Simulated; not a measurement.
# C26H12F6S6: results and run times by method

C26H12F6S6 has 50 atoms, and is taken here with a charge of +1 and with spin multiplicity 2. A run at the PBE0-D4/def2-SVP level (616 basis functions) finished in 10 s, on one NVIDIA H100 GPU and 2 threads of an AMD EPYC 7R13 (Zen 3). Every run below took under a minute.

Neighbour distances: C–S 1.74 to 1.75 Å, C–F 1.35 to 1.36 Å, C–C 1.38 to 1.50 Å, C–H 1.10 Å. Single points, run with an electronic-structure code. Settings: def2-SVP (616 functions); unrestricted; no search from other starts; density fitting. Hardware for each run: one NVIDIA H100 GPU and 2 threads of an AMD EPYC 7R13 (Zen 3).
- PBE-D4 (started from an earlier run): 5.5 s; energy −3981.37831 hartree
- PBE0-D4: 10 s; energy −3981.58912 hartree

No cost ratio is given, since the runs differ in settings.

The PBE0-D4 run was launched with `dft run in.yaml --threads 2 --pin off --events-out ev --progress --plain --max-ram 20480MiB --backend cuda --devices 0, --max-vram 18GiB`.

Times are wall-clock times, each measured once on a shared host, where other jobs can slow it. Other jobs may have used the GPU too. The times of the program are those of a development build of December 2026. Results belong to these settings; their convergence is not shown here.
